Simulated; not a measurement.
The cost of calculations on InAlSiH4S

InAlSiH4S has 8 atoms, and is taken here as neutral and with spin multiplicity 1. A run at the CCSD(T)/def2-SVP level (100 basis functions) took 6.6 s, on 2 threads of an Arm Neoverse V2. Every run below took under ten seconds.

Neighbour distances include: In–S 2.86 Å, In–Al 3.10 Å, Si–S 2.03 Å, Al–Si 2.48 Å. Single points, run with an electronic-structure code. Settings: core potential. Hardware for each run: 2 threads of an Arm Neoverse V2.

Method   Basis                       Energy (hartree)  Correlation energy (hartree)  Wall time  Notes
MP2      def2-TZVPP (232 functions)  −1120.64715       −0.65685                      7.8 s      19 frozen orbitals
CCSD(T)  def2-SVP (100 functions)    −1120.09948       −0.43923                      6.6 s      19 frozen orbitals

No ratio is drawn from the two times, since the runs differ in settings.

Another geometry was used too. Neighbour distances include: In–S 2.71 Å, In–Al 3.23 Å, Si–S 2.08 Å, Al–Si 2.50 Å. Single point, computed with an electronic-structure code. Settings: def2-SVP (100 functions); no search from other starts; core potential. r²SCAN-D4 took 2.4 s on 2 threads of an Arm Neoverse V2. Result: energy −1122.38331 hartree, HOMO–LUMO gap 2.15 eV.

The CCSD(T)/def2-SVP run was launched with:
    dft run input.yaml --threads 2 --pin off --max-ram 4350MiB --events-out events.jsonl --progress --plain --runs-dir runs

Each time is the wall time of a single run on a shared host, where other jobs can slow it. The program was a development build of December 2026, and later builds may differ in speed. Unless noted, its times include a search for a lower state from other starts. The results hold for the settings shown, and need not be converged.
